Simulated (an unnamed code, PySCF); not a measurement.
# Timings for CH4FGaTe: PBE, CCSD(T) and more

CH4FGaTe (SMILES [CH3][Ga]([F])[TeH]) has 8 atoms, and is taken here as neutral and with spin multiplicity 1. A run at the CCSD(T)/def2-TZVPP level (216 basis functions) needed 1.8 min in the unnamed code, on 4 threads of an Intel Xeon Platinum 8259CL (Cascade Lake).

Neighbour distances include: Ga–Te 2.51 Å, Ga–F 1.76 Å, Ga–C 1.95 Å, Te–H 1.66 Å. Single points, computed with the unnamed code. Settings: core potential. Hardware for each run: 4 threads of an Intel Xeon Platinum 8259CL (Cascade Lake).

| Method | Basis | Energy (hartree) | Correlation energy (hartree) | HOMO–LUMO gap (eV) | Dipole (D) | Wall time | Notes |
| --- | --- | --- | --- | --- | --- | --- | --- |
| BLYP-D4 | def2-TZVPP (216 functions) | −2333.38343 | – | 4.11 | – | 1.8 s |  |
| revPBE-D4 | def2-TZVPP (216 functions) | −2333.25735 | – | 4.26 | – | 1.7 s |  |
| B97M-V | def2-TZVPP (216 functions) | −2332.96805 | – | 4.53 | – | 6.0 s |  |
| r²SCAN-D4 | def2-TZVPP (216 functions) | −2333.41636 | – | 4.68 | 2.66 | 3.7 s | also forces |
| BHLYP-D4 | def2-TZVPP (216 functions) | −2333.24813 | – | 7.56 | – | 2.9 s |  |
| HSE06-D4 | def2-TZVPP (216 functions) | −2332.99343 | – | 5.21 | – | 3.1 s |  |
| PBE0-D4 | def2-TZVPP (216 functions) | −2333.00252 | – | 5.96 | – | 2.7 s |  |
| PBE-QIDH | def2-TZVPP (216 functions) | −2332.48216 | – | – | – | 5.5 s | 15 frozen orbitals |
| MP2 | def2-QZVPP (405 functions) | −2331.65015 | −1.56338 | – | – | 18 s | 15 frozen orbitals |
| RPA@PBE | def2-TZVPP (216 functions) | −2331.58492 | −1.61511 | – | – | 4.4 s | 15 frozen orbitals |
| CCSD(T) | def2-TZVPP (216 functions) | −2331.18152 | −1.14334 | – | – | 1.8 min | 15 frozen orbitals |

With matching settings and hardware, PBE-QIDH/def2-TZVPP took about 3.1 times as long as BLYP-D4/def2-TZVPP, RPA@PBE/def2-TZVPP about 2.5 times and CCSD(T)/def2-TZVPP about 61 times. No ratio to BLYP-D4/def2-TZVPP is drawn for r²SCAN-D4/def2-TZVPP or MP2/def2-QZVPP, since the runs differ in settings.

Another geometry was used too. Neighbour distances include: Ga–Te 2.53 Å, Ga–F 1.78 Å, Ga–C 2.04 Å, Te–H 1.64 Å. Single points with forces, run with PySCF 2.14.0. Settings: def2-TZVP (184 functions); core potential. Each run used 1 thread of an Intel Xeon at 2.7 GHz.

| Method | Energy (hartree) | HOMO–LUMO gap (eV) | Dipole (D) |
| --- | --- | --- | --- |
| PBE | −2332.92887 | 4.03 | 2.52 |
| TPSS | −2333.28770 | 4.23 | 2.49 |
| PBE0 | −2332.99246 | 5.88 | 2.67 |

The CCSD(T)/def2-TZVPP run was launched with `dft run in.yaml --threads 4 --pin off --events-out ev --progress --plain --max-ram 10444MiB`.

Each time is the wall time of a single run on a host shared with other jobs, which makes it rough. The times of the unnamed code are those of a development build of December 2026. Unless noted, its times include a search for a lower state from other starts. The results hold for the settings shown, and need not be converged.
